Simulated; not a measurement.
# InSnSi2H3 at 2 levels of theory: results, times and hardware

InSnSi2H3 has 7 atoms, and is taken here with a charge of +1 and with spin multiplicity 2. A run at the r²SCAN-D4/def2-SVP level (103 basis functions) finished in 5.7 s, on 2 threads of an Intel Xeon Platinum 8259CL (Cascade Lake). Every run below took under a minute.

Neighbour distances: Sn–Si 2.66 Å, In–Si 3.05 Å, Si–Si 2.36 Å, Si–H 1.52 Å. No bond of normal length joins InSnSi2H, H and H, which come within 2.20 Å. Single points, computed with an electronic-structure code. Settings: unrestricted. Hardware for each run: 2 threads of an Intel Xeon Platinum 8259CL (Cascade Lake).
- r²SCAN-D4 (def2-SVP, 103 functions; no search from other starts; core potential): 5.7 s; energy −984.77859 hartree
- HF (STO-3G, 75 functions): 17 s; energy −12218.72665 hartree

No ratio is drawn from the two times, since the runs differ in settings. ⟨S²⟩ of the unrestricted determinant reaches 1.24, against 0.75 for a pure spin state.

The r²SCAN-D4/def2-SVP run was launched with `dft run input.yaml --threads 2 --pin off --max-ram 4350MiB --events-out events.jsonl --progress --plain --runs-dir runs`.

Each time is the wall time of a single run on a host shared with other jobs, which makes it rough. The program was a development build of December 2026, and later builds may differ in speed. Unless noted, its times include a search for a lower state from other starts. Results belong to these settings; their convergence is not shown here.
